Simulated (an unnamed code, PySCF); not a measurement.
# What PBE and CCSDT(Q) cost for AsF2

AsF2 has 3 atoms, and is taken here as neutral and with spin multiplicity 2. A run at the CCSDT(Q)/cc-pVDZ level (55 basis functions) needed 56 s in the unnamed code, on 1 thread of an Arm Neoverse V2.

Neighbour distances: As–F 1.73 Å. Single points, computed with the unnamed code. Settings: unrestricted.

| Method | Basis | Energy (hartree) | Correlation energy (hartree) | Wall time | Hardware | Notes |
| --- | --- | --- | --- | --- | --- | --- |
| PBE | cc-pVDZ (55 functions) | −2435.02687 | – | 1.4 s | 1 thread, Arm Neoverse V2 |  |
| r²SCAN | cc-pVDZ (55 functions) | −2435.45565 | – | 3.5 s | 1 thread, Arm Neoverse V2 |  |
| HF | cc-pVDZ (55 functions) | −2433.07070 | – | 0.75 s | 1 thread, Arm Neoverse V2 |  |
| B3LYP | cc-pVDZ (55 functions) | −2435.58520 | – | 2.0 s | 1 thread, Arm Neoverse V2 |  |
| PBE0 | cc-pVDZ (55 functions) | −2435.08538 | – | 2.1 s | 1 thread, Arm Neoverse V2 |  |
| ωB97M-V | cc-pVDZ (55 functions) | −2435.37768 | – | 8.5 s | 1 thread, Arm Neoverse V2 |  |
| PBE-QIDH | cc-pVDZ (55 functions) | −2434.63622 | – | 2.6 s | 1 thread, Arm Neoverse V2 | 16 frozen orbitals |
| MP2 | 6-31G (47 functions) | −2432.99873 | −0.29876 | 2.3 s | 1 thread, Arm Neoverse V2 | 16 frozen orbitals; also forces |
| RPA@PBE | cc-pVDZ (55 functions) | −2433.72175 | −0.69896 | 2.0 s | 1 thread, Arm Neoverse V2 | 16 frozen orbitals |
| CCSD(T) | cc-pVDZ (55 functions) | −2433.55339 | −0.48269 | 2.0 s | 1 thread, Arm Neoverse V2 | 16 frozen orbitals |
| CCSD(T) | cc-pVTZ (103 functions) | −2433.87257 | −0.64389 | 12 s | 1 × NVIDIA H100 + 2 threads, AMD EPYC 7R13 (Zen 3) | 16 frozen orbitals; also forces |
| CCSDT(Q) | cc-pVDZ (55 functions) | −2433.55539 | −0.48467 | 56 s | 1 thread, Arm Neoverse V2 | 16 frozen orbitals |

No ratio to PBE/cc-pVDZ is drawn for the higher levels, because of different hardware or settings or searches for a lower state. CCSDT(Q)/cc-pVDZ lies 2.00 millihartree below CCSD(T)/cc-pVDZ.

Neighbour distances: As–F 1.73 Å. Single points, computed with PySCF 2.14.0. Settings: def2-TZVPP (110 functions); unrestricted; density fitting. Hardware for each run: 1 thread of an Intel Xeon at 2.6 GHz (Ice Lake).

| Method | Energy (hartree) | Dipole (D) | Notes |
| --- | --- | --- | --- |
| PBE-D4 | −2435.15998 | 1.97 |  |
| r²SCAN-D4 | −2435.58651 | 2.02 |  |
| B3LYP-D4 | −2435.72045 | 2.24 |  |
| PBE-QIDH | −2434.81829 | – | 16 frozen orbitals |

No ratio to PBE-D4 is drawn for r²SCAN-D4, B3LYP-D4 or PBE-QIDH, because of possibly different loads on the hosts. A busy host probably lengthened the runs of PBE-D4 and r²SCAN-D4.

The CCSDT(Q)/cc-pVDZ run was launched with `dft run in.yaml --threads 1 --pin off --events-out ev --progress --plain --max-ram 2393MiB`.

Times are wall-clock times, each measured once on a host shared with other jobs, which makes it rough. Other jobs may have used the GPU too. The times of the unnamed code are those of a development build of December 2026. Unless noted, its times include a search for a lower state from other starts. Results belong to these settings; their convergence is not shown here.
